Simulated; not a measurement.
# Hf2NH3OCl6 at 11 levels of theory: results, times and hardware

Hf2NH3OCl6 has 13 atoms, and is taken here as neutral and with spin multiplicity 1. A run at the CCSD(T)/def2-TZVPP level (468 basis functions) finished in 35 s, on one NVIDIA H100 GPU and 11 threads of an AMD EPYC 7R13 (Zen 3). Every run below took under a minute.

Neighbour distances include: Hf–Hf 3.58 Å, Hf–Cl 2.34 to 2.37 Å, Hf–O 2.12 Å, Hf–N 2.25 Å. The geometry need not be a minimum. Single points, run with an electronic-structure code. Settings: core potential. Hardware for each run: one NVIDIA H100 GPU and 11 threads of an AMD EPYC 7R13 (Zen 3).

| Method | Basis | Energy (hartree) | Correlation energy (hartree) | HOMO–LUMO gap (eV) | Wall time | Notes |
| --- | --- | --- | --- | --- | --- | --- |
| LDA | def2-TZVPP (468 functions) | −2979.72568 | – | – | 7.5 s |  |
| PBE-D4 | def2-TZVPP (468 functions) | −2988.62258 | – | – | 11 s |  |
| B97M-V | def2-TZVPP (468 functions) | −2989.13161 | – | – | 16 s |  |
| r²SCAN-D4 | def2-TZVPP (468 functions) | −2989.66365 | – | – | 12 s |  |
| B3LYP-D4 | def2-TZVPP (468 functions) | −2989.98837 | – | – | 30 s |  |
| PBE0-D4 | def2-TZVPP (468 functions) | −2988.78293 | – | 6.92 | 16 s |  |
| ωB97M-V | def2-TZVPP (468 functions) | −2989.52489 | – | – | 7.0 s |  |
| B2PLYP | def2-TZVPP (468 functions) | −2988.77851 | – | – | 4.1 s | 32 frozen orbitals |
| MP2 | def2-QZVPP (786 functions) | −2986.42484 | −2.48574 | – | 7.0 s | 32 frozen orbitals |
| RPA@PBE | def2-TZVPP (468 functions) | −2987.19522 | −3.49399 | – | 6.0 s | 32 frozen orbitals |
| CCSD(T) | def2-TZVPP (468 functions) | −2986.27634 | −2.41948 | – | 35 s | 32 frozen orbitals |

No ratio to PBE-D4/def2-TZVPP is drawn for the higher levels, because of different settings or a GPU on a shared host.

The CCSD(T)/def2-TZVPP run was launched with `dft run in.yaml --threads 11 --pin off --events-out ev --progress --plain --max-ram 174080MiB --backend cuda --devices 0, --max-vram 75GiB`.

Each time is the wall time of a single run on a host shared with other jobs, which makes it rough. The program was a development build of December 2026, and later builds may differ in speed. Unless noted, its times include a search for a lower state from other starts. Results belong to these settings; their convergence is not shown here.
